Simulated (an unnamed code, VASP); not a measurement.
# Ga16AsP15 at 2 levels of theory: results, times and hardware

The system is a periodic cell of composition Ga16AsP15. A run at the HSE06 level (96 atoms, 1×1×1 k mesh) took 72 s in the unnamed code, on one NVIDIA GB300 GPU and 8 threads of an Arm Neoverse V2.

Cell: 96 atoms, space group P1, edges of 11.517, 13.315 and 12.673 Å, angles of 90°, 20.24 Å³ per atom. Single point with forces, populations and analysis of states, run with the unnamed code. Settings: plane waves to 420 eV with PAW; a 1×1×1 k mesh; no spin polarisation. HSE06 took 72 s on one NVIDIA GB300 GPU and 8 threads of an Arm Neoverse V2. Result: gap 2.16 eV, largest force 0.065 eV/Å.

The cell is the same as above. Single point with forces, stress and fields on a grid, run with VASP 6.6.1. Settings: plane waves to 520 eV with PAW (As, Ga_d, P); a 1×1×1 shifted k mesh; no spin polarisation; symmetry off. PBEsol result: gap 1.58 eV, pressure −0.1 GPa, largest force 0.040 eV/Å.

The HSE06 run was launched with `dft run in.yaml --threads 8 --pin off --max-ram 118750MiB --runs-dir r --events-out ev --progress --plain --backend cuda --devices 0,`.

Times are wall-clock times, each measured once on a shared host, where other jobs can slow it. Other jobs may have used the GPU too. The unnamed code was a development build of December 2026, and later builds may differ in speed. Gaps are read on the k mesh, which can miss the band edges. The results hold for the settings shown, and need not be converged.
